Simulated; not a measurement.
# Cu3Al5: results and run times by method

The system is a crystal of composition Cu3Al5. A run at the r²SCAN level (8 atoms, 12×12×2 k mesh) took 41 s, on 1 thread of an Arm Neoverse V2.

Cell: 8 atoms, space group P4/mmm, edges of 2.814, 2.814 and 14.416 Å, angles of 90°, 14.27 Å³ per atom. Single points with forces and stress, run with an electronic-structure code. Settings: no spin polarisation. Each run used 1 thread of an Arm Neoverse V2.

| Method | Basis | k mesh | Gap (eV) | Pressure (GPa) | Largest force (eV/Å) | Wall time |
| --- | --- | --- | --- | --- | --- | --- |
| PBE | PAW, 420 eV | 8×8×2 | none | 0.1 | 0.064 | 8.4 s |
| r²SCAN | PAW, 500 eV | 12×12×2 | none | −3.8 | 0.065 | 41 s |

No ratio is drawn from the two times, since the runs differ in settings.

The r²SCAN run was launched with `dft run input.yaml --threads 1 --pin off --max-ram 2560MiB --backend cpu --events-out ev --progress --plain --runs-dir out`.

Times are wall-clock times, each measured once on a shared host, where other jobs can slow it. The program was a development build of December 2026, and later builds may differ in speed. Results belong to these settings; their convergence is not shown here.
